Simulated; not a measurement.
How long does CCSD(T) take for AlSiH?

AlSiH has 3 atoms, and is taken here as neutral and with spin multiplicity 5, which need not be its ground state. A run at the CCSD(T)/def2-QZVPP level (170 basis functions) took 48 s, on 4 threads of an Arm Neoverse V2. Every run below took under a minute.

Neighbour distances: Al–Si 2.33 Å, Al–H 1.60 Å. Single points, computed with an electronic-structure code.

Method          Basis                       Energy (hartree)  Correlation energy (hartree)  Dipole (D)  Wall time  Hardware                                            Notes
PBE             6-31G (28 functions)        −531.97805        –                             –           3.2 s      1 thread, Arm Neoverse V1                           unrestricted
B97M-V          6-31G (28 functions)        −532.13232        –                             –           12 s       1 thread, Arm Neoverse V1                           unrestricted
r²SCAN          6-31G (28 functions)        −532.21212        –                             1.04        7.5 s      1 thread, Arm Neoverse V1                           unrestricted; also forces
HF              6-31G (28 functions)        −531.21809        –                             –           0.39 s     1 thread, Arm Neoverse V1                           unrestricted
B3LYP           6-31G (28 functions)        −532.29334        –                             –           4.2 s      1 thread, Arm Neoverse V1                           unrestricted
PBE0            6-31G (28 functions)        −532.02797        –                             0.85        4.3 s      1 thread, Arm Neoverse V1                           unrestricted; also forces
ωB97M-V         6-31G (28 functions)        −532.20979        –                             0.71        15 s       1 thread, Arm Neoverse V1                           unrestricted; also forces
PBE-QIDH        6-31G (28 functions)        −531.81331        –                             –           2.2 s      1 thread, Arm Neoverse V1                           10 frozen orbitals; unrestricted
MP2             STO-3G (19 functions)       −524.93589        −0.03354                      –           0.42 s     1 thread, Arm Neoverse V1                           no frozen orbitals; unrestricted
RPA@PBE         6-31G (28 functions)        −531.31981        −0.11998                      –           4.1 s      1 thread, Arm Neoverse V1                           10 frozen orbitals; unrestricted
SC-NEVPT2(6,7)  cc-pVDZ (41 functions)      −531.36795        –                             –           2.3 s      1 thread, Arm Neoverse V1                           frozen core; restricted open-shell; also forces
CCSD(T)         6-31G (28 functions)        −531.27851        −0.06041                      –           1.0 s      1 thread, Arm Neoverse V1                           10 frozen orbitals; unrestricted; also forces
CCSD(T)         def2-TZVPP (98 functions)   −531.43299        −0.15409                      –           12 s       1 × NVIDIA H100 + 2 threads, AMD EPYC 7R13 (Zen 3)  10 frozen orbitals; unrestricted
CCSD(T)         def2-QZVPP (170 functions)  −531.45518        −0.16126                      –           48 s       4 threads, Arm Neoverse V2                          10 frozen orbitals; unrestricted
CCSDT(Q)        6-31G (28 functions)        −531.27917        −0.06108                      –           2.6 s      1 thread, Arm Neoverse V1                           10 frozen orbitals; unrestricted
CCSDTQ          6-31G (28 functions)        −531.27920        −0.06111                      –           18 s       1 thread, Arm Neoverse V1                           10 frozen orbitals; unrestricted
full CI         6-31G (28 functions)        −531.27919        –                             –           13 s       1 thread, Arm Neoverse V1                           10 frozen orbitals; restricted open-shell

No ratio to PBE/6-31G is drawn for the higher levels, because of different hardware or settings or searches for a lower state. CCSDTQ/6-31G lies 0.69 millihartree below CCSD(T)/6-31G.

The CCSD(T)/def2-QZVPP run was launched with:
    dft run in.yaml --threads 4 --pin off --events-out ev --progress --plain --max-ram 9574MiB

Each time is the wall time of a single run on a host shared with other jobs, which makes it rough. Other jobs may have used the GPU too. The program was a development build of December 2026, and later builds may differ in speed. Unless noted, its times include a search for a lower state from other starts. The results hold for the settings shown, and need not be converged.
